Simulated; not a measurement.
# How long does HSE06 take for AgInTe2?

The system is a crystal of composition AgInTe2. A run at the HSE06 level (4 atoms, 4×4×4 k mesh) took 59 s, on 4 threads of an Arm Neoverse N1. Every run below took under a minute.

Cell: 4 atoms, space group R-3m, edges of 7.349 Å, angles of 33.7°, 27.19 Å³ per atom. Single points with forces and stress, run with an electronic-structure code. Settings: no spin polarisation.
- PBE (plane waves to 420 eV with PAW; 8×8×8 mesh; also bands on a path): 5.5 s on 2 threads of an Intel Xeon 6975P-C (Granite Rapids); no gap, pressure 1.1 GPa, largest force 0.234 eV/Å
- r²SCAN (plane waves to 500 eV with PAW; 6×6×6 mesh): 9.5 s on 4 threads of an Arm Neoverse N1; no gap, pressure 0.0 GPa, largest force 0.001 eV/Å
- HSE06 (plane waves to 420 eV with PAW; 4×4×4 mesh; also fields on a grid): 59 s on 4 threads of an Arm Neoverse N1; no gap, pressure −0.1 GPa, largest force 0.168 eV/Å

No ratio to PBE is drawn for r²SCAN or HSE06, since the runs differ in hardware and settings.

Starting cell: 4 atoms, space group R-3m, edges of 7.377 Å, angles of 33.8°, 27.69 Å³ per atom. Relaxation of cell and atoms, run with an electronic-structure code. Further output: fields on a grid. Settings: plane waves to 500 eV with PAW; a 6×6×6 k mesh; no spin polarisation. r²SCAN took 30 s on 2 threads of an Intel Xeon 6975P-C (Granite Rapids). Result: relaxed volume 27.19 Å³/atom, no gap.

The HSE06 run was launched with `dft run input.yaml --threads 4 --pin off --max-ram 3686MiB --backend cpu --events-out ev --progress --plain --runs-dir out`.

Each time is the wall time of a single run on a host shared with other jobs, which makes it rough. The times of the program are those of a development build of December 2026. The results hold for the settings shown, and need not be converged.
